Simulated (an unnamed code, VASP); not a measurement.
# The cost of calculations on NaSe

The system is a crystal of composition NaSe. A relaxation of cell and atoms at the r²SCAN+rVV10 level (4 atoms, 6×6×4 k mesh) took 27 min in VASP, with 1 MPI rank on an Intel Xeon.

Starting cell: 4 atoms, space group Cmcm, edges of 5.086, 5.086 and 5.168 Å, angles of 90°, 90° and 126.7°, 26.81 Å³ per atom. Relaxation of cell and atoms, computed with VASP 6.6.1. Settings: plane waves to 550 eV with PAW (Na_pv, Se); a 6×6×4 k mesh; no spin polarisation. r²SCAN+rVV10 took 27 min with 1 MPI rank on an Intel Xeon. Result: relaxed volume 26.69 Å³/atom, no gap.

The time of r²SCAN+rVV10 includes a first relaxation with PBE, which took 4.5 min.

Starting cell: 8 atoms, space group P1, edges of 5.092, 10.291 and 5.181 Å, angles of 90.7°, 89.1° and 126.2°, 27.38 Å³ per atom. Relaxation of cell and atoms, run with the unnamed code. Further output: fields on a grid. Settings: plane waves to 420 eV with PAW; a 4×2×4 k mesh; no spin polarisation; PBEsol. Result: relaxed volume 25.29 Å³/atom, no gap.

Each step of the r²SCAN+rVV10 run was launched with `mpirun -np 1 vasp_std > vasp.out`.

Each time is the wall time of a single run on a host shared with other jobs, which makes it rough. The results hold for the settings shown, and need not be converged.
